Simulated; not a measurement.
# Timings for CH3ClMoO3: SVWN5 and B3LYP5

CH3ClMoO3 has 9 atoms, and is taken here with a charge of −1 and with spin multiplicity 2. A run at the B3LYP5/def2-mTZVP level (155 basis functions) needed 11 s, on 4 threads of an Intel Xeon Platinum 8259CL (Cascade Lake). Every run below took under a minute.

Neighbour distances: Mo–Cl 2.26 Å, Mo–O 1.67 to 1.84 Å, C–O 1.41 Å, C–H 1.09 Å. Single point with forces, run with an electronic-structure code. Settings: def2-mTZVP (155 functions); restricted open-shell; core potential. B3LYP5 took 11 s on 4 threads of an Intel Xeon Platinum 8259CL (Cascade Lake). Result: energy −794.08450 hartree.

Another geometry was used too. Neighbour distances: Mo–Cl 2.25 Å, Mo–O 1.57 to 1.87 Å, C–O 1.61 Å, C–H 0.99 to 1.26 Å. The geometry need not be a minimum. Single point with forces, run with an electronic-structure code. Settings: def2-mTZVP (155 functions); unrestricted; core potential. SVWN5 took 6.5 s on 4 threads of an Intel Xeon Platinum 8259CL (Cascade Lake). Result: energy −790.68523 hartree.

The B3LYP5 run was launched with `dft run in.yaml --threads 4 --pin off --events-out ev --progress --plain --max-ram 11315MiB`.

Times are wall-clock times, each measured once on a shared host, where other jobs can slow it. The program was a development build of December 2026, and later builds may differ in speed. Unless noted, its times include a search for a lower state from other starts. The results hold for the settings shown, and need not be converged.
